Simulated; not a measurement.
# The cost of calculations on K3MoF6

The system is a crystal of composition K3MoF6. A relaxation of cell and atoms at the r²SCAN level (10 atoms, 6×6×6 k mesh) needed 3.0 min, on 1 thread of an Arm Neoverse V1.

Starting cell: 10 atoms, space group Fm-3m, edges of 6.359 Å, angles of 60°, 18.18 Å³ per atom. Relaxations of cell and atoms, run with an electronic-structure code. Further output: populations. Settings: a 6×6×6 k mesh; spin-polarised.
- PBE (plane waves to 420 eV with PAW; also fields on a grid): 2.8 min on 1 thread of an Intel Xeon Platinum 8488C (Sapphire Rapids); relaxed volume 19.06 Å³/atom, gap 1.46 eV, net moment 3.00 μB
- r²SCAN (plane waves to 500 eV with PAW): 3.0 min on 1 thread of an Arm Neoverse V1; relaxed volume 18.23 Å³/atom, gap 2.28 eV, net moment 3.00 μB

No cost ratio is given, since the runs differ in hardware and settings.

The r²SCAN run was launched with `dft run input.yaml --threads 1 --pin off --max-ram 2560MiB --backend cpu --events-out ev --progress --plain --runs-dir out`.

Times are wall-clock times, each measured once on a host shared with other jobs, which makes it rough. The program was a development build of December 2026, and later builds may differ in speed. With spin, its times can include a search for a lower state. Gaps are read on the k mesh, which can miss the band edges. Some runs may not have reached the lowest state. The results hold for the settings shown, and need not be converged.
